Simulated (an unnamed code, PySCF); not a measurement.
# How long does CCSD(T) take for SnCl3?

SnCl3 (SMILES [Cl][Sn]([Cl])[Cl]) has 4 atoms, and is taken here as neutral and with spin multiplicity 2. A run at the CCSD(T)/def2-TZVPP level (176 basis functions) needed 67 s in the unnamed code, on 4 threads of an Arm Neoverse V1.

Neighbour distances: Sn–Cl 2.33 Å. Single points, run with the unnamed code. Settings: unrestricted; core potential.

| Method | Basis | Energy (hartree) | Correlation energy (hartree) | Dipole (D) | Wall time | Hardware | Notes |
| --- | --- | --- | --- | --- | --- | --- | --- |
| BLYP-D4 | def2-TZVPP (176 functions) | −1595.02160 | – | – | 4.0 s | 4 threads, Arm Neoverse V1 |  |
| revPBE-D4 | def2-TZVPP (176 functions) | −1594.87150 | – | – | 2.0 s | 4 threads, Arm Neoverse V1 |  |
| B97M-V | def2-TZVPP (176 functions) | −1594.70874 | – | – | 7.5 s | 4 threads, Arm Neoverse V1 |  |
| r²SCAN-D4 | def2-TZVPP (176 functions) | −1595.06088 | – | 1.95 | 6.0 s | 4 threads, Arm Neoverse V1 | also forces |
| HF | def2-SVPD (113 functions) | −1591.55885 | – | – | 9.0 s | 1 thread, Arm Neoverse V1 |  |
| HSE06-D4 | def2-TZVPP (176 functions) | −1594.59930 | – | – | 4.2 s | 4 threads, Arm Neoverse V1 |  |
| PBE0-D4 | def2-TZVPP (176 functions) | −1594.62343 | – | – | 3.7 s | 4 threads, Arm Neoverse V1 |  |
| r²SCAN0-D4 | def2-TZVPP (176 functions) | −1595.02025 | – | – | 8.0 s | 4 threads, Arm Neoverse V1 |  |
| B2PLYP | def2-TZVPP (176 functions) | −1594.46650 | – | – | 5.5 s | 4 threads, Arm Neoverse V1 | 19 frozen orbitals |
| MP2 | def2-QZVPP | −1593.18906 | −1.12500 | – | 10 s | 4 threads, Arm Neoverse V1 | 19 frozen orbitals |
| RPA@PBE | def2-TZVPP (176 functions) | −1593.28837 | −1.33136 | – | 4.6 s | 4 threads, Arm Neoverse V1 | 19 frozen orbitals |
| CCSD(T) | def2-TZVPP (176 functions) | −1592.95006 | −0.92724 | – | 67 s | 4 threads, Arm Neoverse V1 | 19 frozen orbitals |

No ratio to BLYP-D4/def2-TZVPP is drawn for the higher levels, because of different settings or searches for a lower state.

Neighbour distances: Sn–Cl 2.33 Å. Single points, computed with PySCF 2.14.0. Settings: unrestricted; density fitting; core potential. Each one ran with 2 threads of an Intel Xeon 6975P-C (Granite Rapids).

| Method | Basis | Energy (hartree) | Correlation energy (hartree) | Dipole (D) | Notes |
| --- | --- | --- | --- | --- | --- |
| PBE-D4 | def2-TZVPP (176 functions) | −1594.50942 | – | 1.82 |  |
| r²SCAN-D4 | def2-TZVPP (176 functions) | −1595.06108 | – | 1.95 |  |
| PBE0-D4 | def2-TZVPP (176 functions) | −1594.62344 | – | 2.02 |  |
| B2PLYP | def2-TZVPP (176 functions) | −1594.46644 | – | – | 19 frozen orbitals |
| MP2 | def2-TZVPP (176 functions) | −1592.87546 | −0.85281 | – | 19 frozen orbitals |
| CCSD(T) | def2-SVP (80 functions) | −1592.06488 | −0.52925 | – | 19 frozen orbitals |

Another geometry was used too. Neighbour distances: Sn–Cl 2.36 Å. Single points, run with the unnamed code. Settings: unrestricted; core potential.

| Method | Basis | Energy (hartree) | Dipole (D) | Wall time | Hardware | Notes |
| --- | --- | --- | --- | --- | --- | --- |
| PBE-D4 | def2-TZVPP (176 functions) | −1594.51017 | 1.92 | 2.5 s | 8 threads, AMD EPYC 7R43 (Zen 3) | also forces |
| CCSD(T) | def2-QZVPP | −1593.24246 | – | 29 s | 1 × NVIDIA H100 + 2 threads, AMD EPYC 7R13 (Zen 3) |  |

No cost ratio is given, since the runs differ in hardware and settings.

The CCSD(T)/def2-TZVPP run was launched with `dft run in.yaml --threads 4 --pin off --events-out ev --progress --plain --max-ram 10444MiB`.

Times are wall-clock times, each measured once on a host shared with other jobs, which makes it rough. Other jobs may have used the GPU too. The times of the unnamed code are those of a development build of December 2026. Unless noted, its times include a search for a lower state from other starts. The results hold for the settings shown, and need not be converged.
